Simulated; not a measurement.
# C2H9BSi at 8 levels of theory: results, times and hardware

C2H9BSi (SMILES CB[SiH2]C) has 13 atoms, and is taken here as neutral and with spin multiplicity 1. A run at the CCSD(T)/def2-TZVPP level (261 basis functions) took 78 s, on 4 threads of an Arm Neoverse V2. Every run below took under five minutes.

Neighbour distances include: Si–C 1.88 Å, B–Si 2.02 Å, B–C 1.55 Å, Si–H 1.50 Å. Single points, run with an electronic-structure code. Hardware for each run: 4 threads of an Arm Neoverse V2.

| Method | Basis | Energy (hartree) | Correlation energy (hartree) | HOMO–LUMO gap (eV) | Dipole (D) | Wall time | Notes |
| --- | --- | --- | --- | --- | --- | --- | --- |
| PBE-D4 | def2-TZVPP (261 functions) | −395.68543 | – | 3.74 | 1.37 | 1.9 s | also forces |
| r²SCAN-D4 | def2-TZVPP (261 functions) | −395.90211 | – | 4.31 | 1.37 | 3.4 s | also forces |
| B3LYP-D4 | def2-TZVPP (261 functions) | −396.05182 | – | 5.57 | 1.30 | 3.4 s | also forces |
| PBE0-D4 | def2-TZVPP (261 functions) | −395.74275 | – | 5.93 | – | 2.0 s |  |
| ωB97X-V | def2-TZVPP (261 functions) | −395.92739 | – | 10.50 | – | 6.0 s |  |
| B2PLYP | def2-TZVPP (261 functions) | −395.76643 | – | – | – | 3.8 s | 8 frozen orbitals |
| MP2 | def2-QZVPP (511 functions) | −395.26580 | −0.62329 | – | – | 17 s | 8 frozen orbitals |
| CCSD(T) | def2-TZVPP (261 functions) | −395.29925 | −0.67080 | – | – | 78 s | 8 frozen orbitals |

At the same numerical settings on the same kind of machine, r²SCAN-D4/def2-TZVPP took about 1.8 times as long as PBE-D4/def2-TZVPP, and B3LYP-D4/def2-TZVPP about 1.8 times. No ratio to PBE-D4/def2-TZVPP is drawn for the other higher levels, since the runs differ in settings.

The CCSD(T)/def2-TZVPP run was launched with `dft run in.yaml --threads 4 --pin off --events-out ev --progress --plain --max-ram 10444MiB`.

Each time is the wall time of a single run on a shared host, where other jobs can slow it. The times of the program are those of a development build of December 2026. Unless noted, its times include a search for a lower state from other starts. Results belong to these settings; their convergence is not shown here.
